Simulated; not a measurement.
# What HF and r²SCAN cost for CH3AlI

CH3AlI has 6 atoms, and is taken here as neutral and with spin multiplicity 2. A run at the r²SCAN-D4/def2-SVP level (73 basis functions) took 9.3 s, on 1 thread of an AMD EPYC (Zen 3). Every run below took under ten seconds.

Neighbour distances include: Al–I 2.78 Å, C–I 2.15 Å, Al–C 1.95 Å, Al–H 1.54 Å. Single points, run with an electronic-structure code. Settings: unrestricted. Hardware for each run: 1 thread of an AMD EPYC (Zen 3).

| Method | Basis | Energy (hartree) | Wall time | Notes |
| --- | --- | --- | --- | --- |
| r²SCAN-D4 | def2-SVP (73 functions) | −579.91656 | 9.3 s | no search from other starts; core potential |
| HF | STO-3G (44 functions) | −7128.79608 | 2.6 s |  |

No cost ratio is given, since the runs differ in settings.

The r²SCAN-D4/def2-SVP run was launched with `dft run input.yaml --threads 1 --pin off --max-ram 2610MiB --events-out events.jsonl --progress --plain --runs-dir runs`.

Each time is the wall time of a single run on a shared host, where other jobs can slow it. The program was a development build of December 2026, and later builds may differ in speed. Unless noted, its times include a search for a lower state from other starts. The results hold for the settings shown, and need not be converged.
